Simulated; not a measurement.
# How long does r²SCAN take for Nb2F5?

The system is a periodic cell of composition Nb2F5. A relaxation of cell and atoms at the r²SCAN level (21 atoms, 6×6×6 k mesh) took 91 s, on 4 threads of an Arm Neoverse V2. Every run below took under five minutes.

Starting cell: 21 atoms, space group Im-3m, edges of 7.142 Å, angles of 109.5°, 13.35 Å³ per atom. Relaxations of cell and atoms, run with an electronic-structure code. Settings: a 6×6×6 k mesh; no spin polarisation.

| Method | Basis | Relaxed volume (Å³/atom) | Gap (eV) | Wall time | Hardware |
| --- | --- | --- | --- | --- | --- |
| PBE | PAW, 420 eV | 13.73 | none | 4.7 min | 1 thread, Arm Neoverse V2 |
| r²SCAN | PAW, 500 eV | 13.14 | none | 91 s | 4 threads, Arm Neoverse V2 |

No cost ratio is given, since the runs differ in hardware and settings.

The r²SCAN run was launched with `dft run input.yaml --threads 4 --pin off --max-ram 8192MiB --backend cpu --events-out ev --progress --plain --runs-dir out`.

Each time is the wall time of a single run on a host shared with other jobs, which makes it rough. The program was a development build of December 2026, and later builds may differ in speed. Results belong to these settings; their convergence is not shown here.
